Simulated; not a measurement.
# C2H2ClSi at 6 levels of theory: results, times and hardware

C2H2ClSi (SMILES C=C=[Si+]Cl) has 6 atoms, and is taken here with a charge of +1 and with spin multiplicity 1. A run at the CCSD(T)/def2-TZVPP level (174 basis functions) needed 20 s, on 2 threads of an Intel Xeon 6975P-C (Granite Rapids). Every run below took under a minute.

Neighbour distances: Si–Cl 1.98 Å, Si–C 1.81 Å, C–C 1.29 Å, C–H 1.09 to 1.10 Å. Single points, run with an electronic-structure code. Settings: def2-TZVPP (174 functions). Hardware for each run: 2 threads of an Intel Xeon 6975P-C (Granite Rapids).

| Method | Energy (hartree) | Correlation energy (hartree) | HOMO–LUMO gap (eV) | Wall time | Notes |
| --- | --- | --- | --- | --- | --- |
| PBE-D4 | −826.36455 | – | – | 1.1 s |  |
| r²SCAN-D4 | −826.68733 | – | – | 1.9 s |  |
| B3LYP-D4 | −826.83624 | – | – | 1.4 s |  |
| PBE0-D4 | −826.42101 | – | 3.76 | 1.4 s |  |
| ωB97M-V | −826.71795 | – | – | 4.2 s |  |
| CCSD(T) | −825.67989 | −0.64301 | – | 20 s | 12 frozen orbitals |

With matching settings and hardware, r²SCAN-D4 took about 1.8 times as long as PBE-D4, ωB97M-V about 4.0 times and CCSD(T) about 19 times.

The CCSD(T) run was launched with `dft run in.yaml --threads 2 --pin off --events-out ev --progress --plain --max-ram 4352MiB`.

Each time is the wall time of a single run on a host shared with other jobs, which makes it rough. The program was a development build of December 2026, and later builds may differ in speed. Unless noted, its times include a search for a lower state from other starts. Results belong to these settings; their convergence is not shown here.
